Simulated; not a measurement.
# How long does r²SCAN take for C2H7BGa?

C2H7BGa (SMILES BC[CH2][GaH+]) has 11 atoms, and is taken here with a charge of +1 and with spin multiplicity 1. A run at the r²SCAN-D4/def2-SVP level (109 basis functions) needed 2.1 s, on 2 threads of an Arm Neoverse V2. Every run below took under ten seconds.

Neighbour distances include: Ga–C 2.11 Å, C–C 1.52 Å, B–C 1.56 Å, Ga–H 1.62 Å. Single points, computed with an electronic-structure code. Each one ran with 2 threads of an Arm Neoverse V2.

| Method | Basis | Energy (hartree) | Wall time | Notes |
| --- | --- | --- | --- | --- |
| r²SCAN-D4 | def2-SVP (109 functions) | −2029.40079 | 2.1 s | no search from other starts |
| HF | STO-3G (40 functions) | −2003.89658 | 0.20 s |  |

No cost ratio is given, since the runs differ in settings.

The r²SCAN-D4/def2-SVP run was launched with `dft run input.yaml --threads 2 --pin off --max-ram 4350MiB --events-out events.jsonl --progress --plain --runs-dir runs`.

Each time is the wall time of a single run on a shared host, where other jobs can slow it. The program was a development build of December 2026, and later builds may differ in speed. Unless noted, its times include a search for a lower state from other starts. The results hold for the settings shown, and need not be converged.
